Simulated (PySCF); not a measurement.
# C5H7NO3: results and run times by method

C5H7NO3 (SMILES COC(=O)C(C#N)OC) has 16 atoms, and is taken here as neutral and with spin multiplicity 1. A TDDFT calculation at the PBE0/def2-SVPD level (245 basis functions) needed 57 s in PySCF, on 1 thread of an Arm Neoverse V2. Every run below took under a minute.

Neighbour distances: C–O 1.20 to 1.43 Å, C–N 1.14 Å, C–C 1.45 to 1.55 Å, C–H 1.09 to 1.11 Å. TDDFT calculations with polarisability, run with PySCF 2.14.0 (with in-house routines). Settings: density fitting. Each one ran with 1 thread of an Arm Neoverse V2.
- PBE0 (def2-SVPD, 245 functions; 6 singlets and 2 triplets): 57 s; lowest singlet excitation 5.68 eV, HOMO–LUMO gap 7.48 eV
- ωB97X (pcseg-1, 161 functions; 1 singlet and 5 triplets; Tamm–Dancoff; continuum solvent, methanol): 28 s; lowest singlet excitation 6.09 eV, HOMO–LUMO gap 12.31 eV

No ratio is drawn from the two times, since the runs differ in settings.

Each time is the wall time of a single run on a host shared with other jobs, which makes it rough. Results belong to these settings; their convergence is not shown here.
